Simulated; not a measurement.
# SrCl2: results and run times by method

The system is a crystal of composition SrCl2. A run at the HSE06 level (6 atoms, 6×6×2 k mesh) needed 58 s, on 4 threads of an Arm Neoverse N1.

Cell: 6 atoms, space group P6_3/mmc, edges of 4.182, 4.182 and 12.146 Å, angles of 90°, 90° and 120°, 30.65 Å³ per atom. Single points with forces and stress, run with an electronic-structure code. Settings: plane waves to 420 eV with PAW; a 6×6×2 k mesh; no spin polarisation. Hardware for each run: 4 threads of an Arm Neoverse N1.

| Method | Gap (eV) | Pressure (GPa) | Largest force (eV/Å) | Wall time | Notes |
| --- | --- | --- | --- | --- | --- |
| PBE | 4.30 | 1.2 | 0.026 | 3.8 s | also fields on a grid |
| HSE06 | 5.53 | 0.8 | 0.106 | 58 s |  |

No cost ratio is given, since the runs differ in settings. The gap is 1.23 eV wider with HSE06 than with PBE.

The HSE06 run was launched with `dft run input.yaml --threads 4 --pin off --max-ram 4608MiB --backend cpu --events-out ev --progress --plain --runs-dir out`.

Times are wall-clock times, each measured once on a shared host, where other jobs can slow it. The program was a development build of December 2026, and later builds may differ in speed. Gaps are read on the k mesh, which can miss the band edges. The results hold for the settings shown, and need not be converged.
